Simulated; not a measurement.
# How long does r²SCAN take for LiSiH3Te?

LiSiH3Te (SMILES [Li][Te][SiH3]) has 6 atoms, and is taken here as neutral and with spin multiplicity 1. A run at the r²SCAN-D4/def2-SVP level (68 basis functions) needed 4.8 s, on 1 thread of an AMD EPYC (Zen 3).

Neighbour distances: Si–Te 2.44 Å, Li–Te 2.54 Å, Si–H 1.45 to 1.48 Å. Single points, computed with an electronic-structure code. Each one ran with 1 thread of an AMD EPYC (Zen 3).
- r²SCAN-D4 (def2-SVP, 68 functions; no search from other starts; core potential): 4.8 s; energy −566.85991 hartree
- HF (STO-3G, 44 functions): 1.3 s; energy −6841.89760 hartree

No ratio is drawn from the two times, since the runs differ in settings.

The r²SCAN-D4/def2-SVP run was launched with `dft run input.yaml --threads 1 --pin off --max-ram 2610MiB --events-out events.jsonl --progress --plain --runs-dir runs`.

Times are wall-clock times, each measured once on a host shared with other jobs, which makes it rough. The times of the program are those of a development build of December 2026. Unless noted, its times include a search for a lower state from other starts. Results belong to these settings; their convergence is not shown here.
